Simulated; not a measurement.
# What r²SCAN and CCSD(T) cost for CH5F2NSi

CH5F2NSi (SMILES NC[SiH](F)F) has 10 atoms, and is taken here as neutral and with spin multiplicity 1. A run at the CCSD(T)/def2-SVP level (99 basis functions) needed 6.9 s, on 2 threads of an Arm Neoverse V2. Every run below took under ten seconds.

Neighbour distances include: Si–F 1.62 Å, Si–C 1.87 Å, C–N 1.47 Å, Si–H 1.48 Å. Single points, computed with an electronic-structure code. Each one ran with 2 threads of an Arm Neoverse V2.

| Method | Basis | Energy (hartree) | Correlation energy (hartree) | Wall time | Notes |
| --- | --- | --- | --- | --- | --- |
| MP2 | def2-TZVPP (236 functions) | −584.32305 | −1.00873 | 4.2 s | 9 frozen orbitals |
| CCSD(T) | def2-SVP (99 functions) | −583.66609 | −0.83348 | 6.9 s | 9 frozen orbitals |

No ratio is drawn from the two times, since the runs differ in settings.

Another geometry was used too. Neighbour distances include: Si–F 1.60 Å, Si–C 1.91 Å, C–N 1.46 Å, Si–H 1.44 Å. Single point, computed with an electronic-structure code. Settings: def2-SVP (99 functions); no search from other starts. r²SCAN-D4 took 1.5 s on 2 threads of an Arm Neoverse V2. Result: energy −584.67187 hartree.

The CCSD(T)/def2-SVP run was launched with `dft run input.yaml --threads 2 --pin off --max-ram 4350MiB --events-out events.jsonl --progress --plain --runs-dir runs`.

Each time is the wall time of a single run on a host shared with other jobs, which makes it rough. The times of the program are those of a development build of December 2026. Unless noted, its times include a search for a lower state from other starts. Results belong to these settings; their convergence is not shown here.
